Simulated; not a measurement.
# How long does PBE0 take for C2H7O?

C2H7O (SMILES CC[OH2+]) has 10 atoms, and is taken here with a charge of +1 and with spin multiplicity 3, which need not be its ground state. A run at the PBE0/def2-TZVPD level (177 basis functions) needed 32 s, on 2 threads of an Intel Xeon at 2.5 GHz (Skylake/Cascade Lake).

Neighbour distances: C–O 1.53 Å, C–C 1.49 Å, O–H 0.97 Å, C–H 1.09 Å. Single point, run with an electronic-structure code. Settings: def2-TZVPD (177 functions); unrestricted. PBE0 took 32 s on 2 threads of an Intel Xeon at 2.5 GHz (Skylake/Cascade Lake). Result: energy −154.91434 hartree.

Another geometry was used too. Neighbour distances: C–O 1.49 Å, C–C 1.51 Å, O–H 0.98 Å, C–H 1.09 Å. Single point, computed with an electronic-structure code. Settings: def2-SVP (77 functions); unrestricted; no search from other starts. r²SCAN-D4 took 3.9 s on 2 threads of an Intel Xeon at 2.5 GHz (Skylake/Cascade Lake). Result: energy −154.81754 hartree.

The PBE0/def2-TZVPD run was launched with `dft run input.yaml --threads 2 --pin off --max-ram 4350MiB --events-out events.jsonl --progress --plain --runs-dir runs`.

Times are wall-clock times, each measured once on a host shared with other jobs, which makes it rough. The program was a development build of December 2026, and later builds may differ in speed. Unless noted, its times include a search for a lower state from other starts. The results hold for the settings shown, and need not be converged.
